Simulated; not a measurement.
C10H24HfO6 at 3 levels of theory: results, times and hardware

C10H24HfO6 has 41 atoms, and is taken here with a charge of −1 and with spin multiplicity 2. A run at the PBE0-D4/def2-TZVP level (680 basis functions) needed 8.6 s, on one NVIDIA H100 GPU and 2 threads of an AMD EPYC 7R13 (Zen 3). Every run below took under a minute.

Neighbour distances include: Hf–O 1.94 to 2.46 Å, Hf–C 3.04 to 3.06 Å, C–O 1.39 to 1.44 Å, C–C 1.53 Å. Single points, computed with an electronic-structure code. Settings: def2-TZVP (680 functions); unrestricted; no search from other starts; density fitting; core potential. Each one ran with one NVIDIA H100 GPU and 2 threads of an AMD EPYC 7R13 (Zen 3).

Method      Energy (hartree)  Wall time  Notes
PBE-D4      −894.41742        9.0 s      started from an earlier run
PBE0-D4     −894.42167        8.6 s
r²SCANh-D4  −894.88517        14 s       started from an earlier run

No ratio to PBE-D4 is drawn for PBE0-D4 or r²SCANh-D4, because of different settings or a start from an earlier run. The highest filled level lies above zero in at least one run, where the extra charge is then held only by the finite basis.

The PBE0-D4 run was launched with:
    dft run in.yaml --threads 2 --pin off --events-out ev --progress --plain --max-ram 20480MiB --backend cuda --devices 0, --max-vram 18GiB

Each time is the wall time of a single run on a shared host, where other jobs can slow it. Other jobs may have used the GPU too. The times of the program are those of a development build of December 2026. Results belong to these settings; their convergence is not shown here.
